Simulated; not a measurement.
# The cost of calculations on C14H14Ru

C14H14Ru has 29 atoms, and is taken here as neutral and with spin multiplicity 1. A run at the RPA@PBE/def2-SVP level (297 basis functions) needed 31 s, on 4 threads of an Arm Neoverse V2, building on an earlier run.

Neighbour distances: Ru–C 2.16 to 2.18 Å, C–C 1.34 to 1.46 Å, C–H 1.09 to 1.10 Å. Single points, run with an electronic-structure code. Settings: no search from other starts. Each run used 4 threads of an Arm Neoverse V2.

| Method | Basis | Energy (hartree) | Correlation energy (hartree) | HOMO–LUMO gap (eV) | Dipole (D) | Wall time | Notes |
| --- | --- | --- | --- | --- | --- | --- | --- |
| PBE-D4 | def2-SVP (297 functions) | −635.80720 | – | 3.32 | – | 8.0 s | core potential; started from an earlier run |
| r²SCAN-D4 | def2-SVP (297 functions) | −636.17451 | – | 3.66 | 0.22 | 18 s | core potential; started from an earlier run; also forces |
| HF | STO-3G (111 functions) | −4929.48301 | – | 12.42 | – | 2.2 s |  |
| PBE0-D4 | def2-SVP (297 functions) | −635.82151 | – | 5.52 | – | 13 s | core potential; started from an earlier run |
| MP2 | def2-SVP (297 functions) | −634.31924 | −2.36115 | – | – | 19 s | 14 frozen orbitals; core potential; started from an earlier run |
| RPA@PBE | def2-SVP (297 functions) | −635.35790 | −3.53663 | – | – | 31 s | 14 frozen orbitals; core potential; started from an earlier run |

No ratio to PBE-D4/def2-SVP is drawn for the higher levels, because of different settings or a start from an earlier run.

The RPA@PBE/def2-SVP run was launched with `dft run in.yaml --threads 4 --pin off --events-out ev --progress --plain --max-ram 6963MiB`.

Each time is the wall time of a single run on a host shared with other jobs, which makes it rough. The program was a development build of December 2026, and later builds may differ in speed. Results belong to these settings; their convergence is not shown here.
